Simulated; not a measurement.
The cost of calculations on C3H9InO2

C3H9InO2 (SMILES CC[CH2][In]([OH])[OH]) has 15 atoms, and is taken here as neutral and with spin multiplicity 1. A run at the CCSD(T)/def2-SVP level (141 basis functions) finished in 80 s, on 2 threads of an Arm Neoverse V2. Every run below took under five minutes.

Neighbour distances include: In–O 2.01 Å, In–C 2.15 Å, C–C 1.52 to 1.53 Å, O–H 0.96 Å. Single points, run with an electronic-structure code. Settings: core potential. Each run used 2 threads of an Arm Neoverse V2.

Method   Basis                       Energy (hartree)  Correlation energy (hartree)  HOMO–LUMO gap (eV)  Dipole (D)  Wall time  Notes
PBE0     def2-SVPD (210 functions)   −459.85524        –                             6.88                0.97        12 s       also forces
MP2      def2-TZVPP (331 functions)  −459.23053        −1.31259                      –                   –           17 s       9 frozen orbitals
CCSD(T)  def2-SVP (141 functions)    −458.56969        −0.98861                      –                   –           80 s       9 frozen orbitals

No ratio to PBE0/def2-SVPD is drawn for MP2/def2-TZVPP or CCSD(T)/def2-SVP, since the runs differ in settings.

Another geometry was used too. Neighbour distances include: In–O 1.97 Å, In–C 2.23 Å, C–C 1.51 to 1.53 Å, O–H 0.96 Å. Single point, computed with an electronic-structure code. Settings: def2-SVP (141 functions); no search from other starts; core potential. r²SCAN-D4 took 3.9 s on 2 threads of an Arm Neoverse V2. Result: energy −460.04369 hartree, HOMO–LUMO gap 5.03 eV.

The CCSD(T)/def2-SVP run was launched with:
    dft run input.yaml --threads 2 --pin off --max-ram 6090MiB --events-out events.jsonl --progress --plain --runs-dir runs

Each time is the wall time of a single run on a shared host, where other jobs can slow it. The program was a development build of December 2026, and later builds may differ in speed. Unless noted, its times include a search for a lower state from other starts. Results belong to these settings; their convergence is not shown here.
